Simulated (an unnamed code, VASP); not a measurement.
# InGa3N4: results and run times by method

The system is a crystal of composition InGa3N4. A relaxation of cell and atoms at the r²SCAN+rVV10 level (8 atoms, 6×6×8 k mesh) finished in 47 s in the unnamed code, on 4 threads of an Arm Neoverse V2.

Starting cell: 8 atoms, space group Cmmm, edges of 5.315, 5.315 and 3.070 Å, angles of 90°, 90° and 109.4°, 10.23 Å³ per atom. Relaxation of cell and atoms, run with the unnamed code. Settings: plane waves to 500 eV with PAW; a 6×6×8 k mesh; no spin polarisation. r²SCAN+rVV10 took 47 s on 4 threads of an Arm Neoverse V2. Result: relaxed volume 10.16 Å³/atom, gap 0.39 eV.

The cell is the same as at the start above. Single point with forces and stress, run with VASP 6.6.1. Settings: plane waves to 600 eV with PAW (Ga_d, In_d, N); a 4×4×6 k mesh; no spin polarisation; PBEsol. Result: gap 0.10 eV, pressure 0.2 GPa, largest force 0.006 eV/Å.

The r²SCAN+rVV10 run was launched with `dft run input.yaml --threads 4 --pin off --max-ram 4608MiB --backend cpu --events-out ev --progress --plain --runs-dir out`.

Each time is the wall time of a single run on a shared host, where other jobs can slow it. The times of the unnamed code are those of a development build of December 2026. Gaps are read on the k mesh, which can miss the band edges. The results hold for the settings shown, and need not be converged.
